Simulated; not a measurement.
# What PBE and r²SCAN50 cost for C3H8AlF

C3H8AlF (SMILES C[C](C)(F)[AlH2]) has 13 atoms, and is taken here as neutral and with spin multiplicity 3, which need not be its ground state. A run at the r²SCAN50-D3(BJ)-ATM/def2-TZVPD level (266 basis functions) finished in 32 s, on 4 threads of an AMD EPYC 9R45 (Zen 5). Every run below took under a minute.

Neighbour distances include: Al–C 2.00 Å, C–F 1.42 Å, C–C 1.52 Å, Al–H 1.58 to 1.59 Å. Single point, computed with an electronic-structure code. Settings: def2-TZVPD (266 functions); unrestricted. PBE took 11 s on 4 threads of an AMD EPYC 9R45 (Zen 5). Result: energy −460.92918 hartree.

Another geometry was used too. Neighbour distances include: Al–C 2.05 Å, C–F 1.44 Å, C–C 1.50 to 1.51 Å, Al–H 1.55 to 1.59 Å. The geometry need not be a minimum. Single point, run with an electronic-structure code. Settings: def2-TZVPD (266 functions); restricted open-shell. r²SCAN50-D3(BJ)-ATM took 32 s on 4 threads of an AMD EPYC 9R45 (Zen 5). Result: energy −461.11358 hartree.

The r²SCAN50-D3(BJ)-ATM run was launched with `dft run in.yaml --threads 4 --pin off --events-out ev --progress --plain --max-ram 10444MiB`.

Each time is the wall time of a single run on a shared host, where other jobs can slow it. The program was a development build of December 2026, and later builds may differ in speed. Unless noted, its times include a search for a lower state from other starts. The results hold for the settings shown, and need not be converged.
